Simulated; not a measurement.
# The cost of calculations on CH5Si2

CH5Si2 (SMILES [SiH]=C[SiH3]) has 8 atoms, and is taken here as neutral and with spin multiplicity 2. A run at the r²SCAN-D4/def2-SVP level (75 basis functions) needed 4.5 s, on 1 thread of an Arm Neoverse V2. Every run below took under ten seconds.

Neighbour distances: Si–C 1.78 to 1.87 Å, Si–H 1.47 Å, C–H 1.08 Å. Single points, computed with an electronic-structure code. Settings: unrestricted. Each one ran with 1 thread of an Arm Neoverse V2.
- r²SCAN-D4 (def2-SVP, 75 functions; no search from other starts): 4.5 s; energy −619.69434 hartree
- HF (STO-3G, 28 functions): 0.20 s; energy −611.40041 hartree

No cost ratio is given, since the runs differ in settings. ⟨S²⟩ of the unrestricted determinant reaches 1.18, against 0.75 for a pure spin state.

The r²SCAN-D4/def2-SVP run was launched with `dft run input.yaml --threads 1 --pin off --max-ram 2610MiB --events-out events.jsonl --progress --plain --runs-dir runs`.

Times are wall-clock times, each measured once on a shared host, where other jobs can slow it. The times of the program are those of a development build of December 2026. Unless noted, its times include a search for a lower state from other starts. Results belong to these settings; their convergence is not shown here.
